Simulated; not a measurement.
MnCl5F: results and run times by method

MnCl5F has 7 atoms, and is taken here with a charge of −4 and with spin multiplicity 2. A run at the PBE0-D4/def2-TZVPD level (318 basis functions) needed 3.1 min, on 4 threads of an Arm Neoverse V1, building on an earlier run.

Neighbour distances: Mn–Cl 2.19 Å, Mn–F 1.80 Å. No bond of normal length joins its 5 pieces, which come within 30.55 Å. Single points, computed with an electronic-structure code. Settings: unrestricted; no search from other starts. Hardware for each run: 4 threads of an Arm Neoverse V1.

Method     Basis                       Energy (hartree)  Wall time  Notes
PBE-D4     def2-TZVPD (318 functions)  −3550.99404       2.0 min    started from an earlier run
r²SCAN-D4  def2-TZVPD (318 functions)  −3552.03511       3.2 min    started from an earlier run
HF         def2-TZVPD (318 functions)  −3547.01411       68 s       started from an earlier run
B3LYP-D4   6-31G (101 functions)       −3551.89540       74 s
PBE0-D4    def2-TZVPD (318 functions)  −3551.14214       3.1 min    started from an earlier run

No ratio to PBE-D4/def2-TZVPD is drawn for r²SCAN-D4/def2-TZVPD, B3LYP-D4/6-31G or PBE0-D4/def2-TZVPD, because of different settings or a start from an earlier run. The highest filled level lies above zero in at least one run, where the extra charge is then held only by the finite basis. ⟨S²⟩ of the unrestricted determinant reaches 2.76, against 0.75 for a pure spin state.

The PBE0-D4/def2-TZVPD run was launched with:
    dft run in.yaml --threads 4 --pin off --events-out ev --progress --plain --max-ram 4787MiB

Each time is the wall time of a single run on a shared host, where other jobs can slow it. The times of the program are those of a development build of December 2026. The results hold for the settings shown, and need not be converged.
